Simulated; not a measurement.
# GeSbH2OF: results and run times by method

GeSbH2OF (SMILES [OH][Ge]([F])=[SbH]) has 6 atoms, and is taken here as neutral and with spin multiplicity 1. A run at the r²SCAN-D4/def2-SVP level (96 basis functions) took 2.9 s, on 1 thread of an Intel Xeon Platinum 8259CL (Cascade Lake). Every run below took under ten seconds.

Neighbour distances include: Ge–Sb 2.85 Å, Ge–F 1.83 Å, Ge–O 1.76 Å, Sb–H 1.75 Å. Single points, run with an electronic-structure code. Each one ran with 1 thread of an Intel Xeon Platinum 8259CL (Cascade Lake).
- r²SCAN-D4 (def2-SVP, 96 functions; no search from other starts; core potential): 2.9 s; energy −2493.14400 hartree, HOMO–LUMO gap 0.39 eV
- HF (STO-3G, 57 functions): 1.8 s; energy −8476.09067 hartree

No cost ratio is given, since the runs differ in settings.

The r²SCAN-D4/def2-SVP run was launched with `dft run input.yaml --threads 1 --pin off --max-ram 2610MiB --events-out events.jsonl --progress --plain --runs-dir runs`.

Each time is the wall time of a single run on a host shared with other jobs, which makes it rough. The times of the program are those of a development build of December 2026. Unless noted, its times include a search for a lower state from other starts. The results hold for the settings shown, and need not be converged.
